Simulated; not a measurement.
# Timings for C2H5CaClSi: HF and r²SCAN

C2H5CaClSi has 10 atoms, and is taken here as neutral and with spin multiplicity 1. A run at the r²SCAN-D4/def2-SVP level (113 basis functions) finished in 2.5 s, on 2 threads of an Arm Neoverse V2. Every run below took under ten seconds.

Neighbour distances include: Ca–Cl 2.36 Å, Ca–C 2.87 to 2.92 Å, Si–C 1.87 Å, C–C 1.21 Å. Single points, run with an electronic-structure code. Each run used 2 threads of an Arm Neoverse V2.

| Method | Basis | Energy (hartree) | Wall time | Notes |
| --- | --- | --- | --- | --- |
| r²SCAN-D4 | def2-SVP (113 functions) | −1505.95798 | 2.5 s | no search from other starts |
| HF | STO-3G (46 functions) | −1487.79740 | 0.20 s |  |

No cost ratio is given, since the runs differ in settings.

The r²SCAN-D4/def2-SVP run was launched with `dft run input.yaml --threads 2 --pin off --max-ram 4350MiB --events-out events.jsonl --progress --plain --runs-dir runs`.

Each time is the wall time of a single run on a shared host, where other jobs can slow it. The times of the program are those of a development build of December 2026. Unless noted, its times include a search for a lower state from other starts. The results hold for the settings shown, and need not be converged.
